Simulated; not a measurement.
# The cost of calculations on C4H5NOSe

C4H5NOSe (SMILES O=CNC1=CC[Se]1) has 12 atoms, and is taken here as neutral and with spin multiplicity 1. A run at the r²SCAN-D4/def2-SVP level (141 basis functions) took 2.2 s, on 4 threads of an Arm Neoverse V1.

Neighbour distances include: C–Se 1.91 to 2.01 Å, C–O 1.21 Å, C–N 1.35 to 1.38 Å, C–C 1.34 to 1.50 Å. Single points, run with an electronic-structure code. Each one ran with 4 threads of an Arm Neoverse V1.

| Method | Basis | Energy (hartree) | Wall time | Notes |
| --- | --- | --- | --- | --- |
| r²SCAN-D4 | def2-SVP (141 functions) | −2686.26050 | 2.2 s | no search from other starts |
| HF | STO-3G (53 functions) | −2653.58501 | 0.26 s |  |

No ratio is drawn from the two times, since the runs differ in settings.

The r²SCAN-D4/def2-SVP run was launched with `dft run input.yaml --threads 4 --pin off --max-ram 7830MiB --events-out events.jsonl --progress --plain --runs-dir runs`.

Times are wall-clock times, each measured once on a host shared with other jobs, which makes it rough. The times of the program are those of a development build of December 2026. Unless noted, its times include a search for a lower state from other starts. Results belong to these settings; their convergence is not shown here.
